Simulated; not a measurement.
What r²SCAN and HSE06 cost for BaO

The system is a periodic cell of composition BaO. A run at the HSE06 level (64 atoms, 1×1×1 k mesh) needed 32 s, on one NVIDIA H100 GPU and 4 threads of an AMD EPYC 7R13 (Zen 3). Every run below took under a minute.

Cell: 64 atoms, space group Fm-3m, edges of 10.981 Å, angles of 90°, 20.69 Å³ per atom. Single points with forces, populations and analysis of states, run with an electronic-structure code. Settings: a 1×1×1 k mesh; no spin polarisation. Each run used one NVIDIA H100 GPU and 4 threads of an AMD EPYC 7R13 (Zen 3).

Method  Basis        Gap (eV)  Wall time  Notes
r²SCAN  PAW, 500 eV  2.19      9.0 s      also fields on a grid
HSE06   PAW, 420 eV  3.16      32 s

No cost ratio is given, since the runs differ in settings.

The HSE06 run was launched with:
    dft run in.yaml --threads 4 --pin off --max-ram 42750MiB --runs-dir r --events-out ev --progress --plain --backend cuda --devices 0, --max-vram 37GiB

Each time is the wall time of a single run on a host shared with other jobs, which makes it rough. Other jobs may have used the GPU too. The program was a development build of December 2026, and later builds may differ in speed. Gaps are read on the k mesh, which can miss the band edges. The results hold for the settings shown, and need not be converged.
